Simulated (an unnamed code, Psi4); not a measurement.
# GeH3Cl: results and run times by method

GeH3Cl has 5 atoms, and is taken here as neutral and with spin multiplicity 3, which need not be its ground state. A run at the MP2/cc-pVTZ level (119 basis functions) took 1.7 min in Psi4, on 1 thread of an Intel Xeon Platinum 8259CL (Cascade Lake).

Neighbour distances: Ge–Cl 2.17 Å, Ge–H 1.54 Å. Single points, computed with the unnamed code. Settings: def2-TZVP (103 functions); unrestricted; no search from other starts. Each one ran with 4 threads of an Intel Xeon at 2.5 GHz.

| Method | Energy (hartree) | Notes |
| --- | --- | --- |
| PBE-D4 | −2538.31611 | started from an earlier run |
| r²SCAN-D4 | −2538.77637 | started from an earlier run |
| PBE0-D4 | −2538.39841 |  |

No ratio to PBE-D4 is drawn for r²SCAN-D4 or PBE0-D4, because of different settings or a start from an earlier run.

Another geometry was used too. Neighbour distances: Ge–Cl 2.09 Å, Ge–H 1.50 Å. Single points, computed with Psi4 1.11. Settings: cc-pVTZ (119 functions); unrestricted.

| Method | Energy (hartree) | Correlation energy (hartree) | Dipole (D) | Wall time | Hardware | Notes |
| --- | --- | --- | --- | --- | --- | --- |
| r²SCAN | −2538.80145 | – | 1.01 | 3.6 min | 1 thread, Intel Xeon Platinum 8488C (Sapphire Rapids) | also forces |
| HF | −2536.43403 | – | 3.22 | 3.4 min | 1 thread, Intel Xeon Platinum 8259CL (Cascade Lake) | also forces |
| MP2 | −2536.82429 | −0.39027 | – | 1.7 min | 1 thread, Intel Xeon Platinum 8259CL (Cascade Lake) | 14 frozen orbitals |

No ratio to r²SCAN is drawn for MP2, since the runs differ in hardware and settings.

The MP2/cc-pVTZ run was launched with `python calc.py`.

Each time is the wall time of a single run on a shared host, where other jobs can slow it. The unnamed code was a development build of December 2026. Results belong to these settings; their convergence is not shown here.
